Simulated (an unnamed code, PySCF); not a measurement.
# What r²SCAN cost for C2H9GeNSi2

C2H9GeNSi2 (SMILES N#C[C]([SiH3])([SiH3])[GeH3]) has 15 atoms, and is taken here as neutral and with spin multiplicity 1.

Neighbour distances include: Ge–C 1.99 Å, Si–C 1.91 to 1.92 Å, C–N 1.15 Å, C–C 1.41 Å. Single points, computed with the unnamed code. Each run used 4 threads of an Arm Neoverse V1.

| Method | Basis | Energy (hartree) | Wall time | Notes |
| --- | --- | --- | --- | --- |
| r²SCAN-D4 | def2-SVP (155 functions) | −2791.65267 | 2.6 s | no search from other starts |
| HF | STO-3G (60 functions) | −2756.77516 | 0.32 s |  |

No ratio is drawn from the two times, since the runs differ in settings.

Another geometry was used too. Neighbour distances include: Ge–C 1.99 Å, Si–C 1.91 Å, C–N 1.15 Å, C–C 1.41 Å. NMR calculation with field gradients, computed with PySCF 2.14.0 (with in-house routines). Settings: pcSseg-1 (185 functions); density fitting; PBE0. Result: mean C shielding 134.2 ppm, mean H shielding 27.51 ppm, HOMO–LUMO gap 8.09 eV.

The r²SCAN-D4/def2-SVP run was launched with `dft run input.yaml --threads 4 --pin off --max-ram 7830MiB --events-out events.jsonl --progress --plain --runs-dir runs`.

Each time is the wall time of a single run on a host shared with other jobs, which makes it rough. The unnamed code was a development build of December 2026, and later builds may differ in speed. Unless noted, its times include a search for a lower state from other starts. Results belong to these settings; their convergence is not shown here.
